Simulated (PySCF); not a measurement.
# C5H12NPSi: results and run times by method

C5H12NPSi (SMILES C=CP1(=N[SiH3])CC1C) has 20 atoms, and is taken here as neutral and with spin multiplicity 1. An NMR calculation at the PBE0/pcSseg-1 level (210 basis functions) finished in 33 s in PySCF, on 1 thread of an Intel Xeon Platinum 8559C (Emerald Rapids). Every run below took under a minute.

Neighbour distances include: P–N 1.55 Å, C–P 1.79 to 1.81 Å, Si–N 1.70 Å, C–C 1.33 to 1.55 Å. NMR calculations, run with PySCF 2.14.0 (with in-house routines). Settings: pcSseg-1 (210 functions); density fitting. Hardware for each run: 1 thread of an Intel Xeon Platinum 8559C (Emerald Rapids).
- KT3: 49 s; mean C shielding 117.5 ppm, mean H shielding 27.85 ppm, HOMO–LUMO gap 3.65 eV
- PBE0 (continuum solvent, cyclohexane): 33 s; mean C shielding 115.5 ppm, mean H shielding 27.71 ppm, HOMO–LUMO gap 5.75 eV

No cost ratio is given, since the runs differ in settings.

Times are wall-clock times, each measured once on a host shared with other jobs, which makes it rough. Results belong to these settings; their convergence is not shown here.
